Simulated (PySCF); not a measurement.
# What M06-2X and PBE0 cost for C4H2K

C4H2K has 7 atoms, and is taken here with a charge of +1 and with spin multiplicity 1. A run at the PBE0-D3(BJ)/def2-TZVPD level (202 basis functions) finished in 10 s in PySCF, on 1 thread of an Arm Neoverse N1.

Neighbour distances: K–C 3.08 Å, C–C 1.22 to 1.37 Å, C–H 1.08 Å. Single points, run with PySCF 2.14.0 (with in-house routines). Settings: density fitting. Each one ran with 1 thread of an Arm Neoverse N1.
- M06-2X (def2-TZVP, 169 functions): 14 s; energy −753.23787 hartree, HOMO–LUMO gap 8.08 eV
- PBE0-D3(BJ) (def2-TZVPD, 202 functions): 10 s; energy −752.94563 hartree, HOMO–LUMO gap 6.47 eV

No ratio is drawn from the two times, since the runs differ in settings.

Each time is the wall time of a single run on a host shared with other jobs, which makes it rough. Results belong to these settings; their convergence is not shown here.
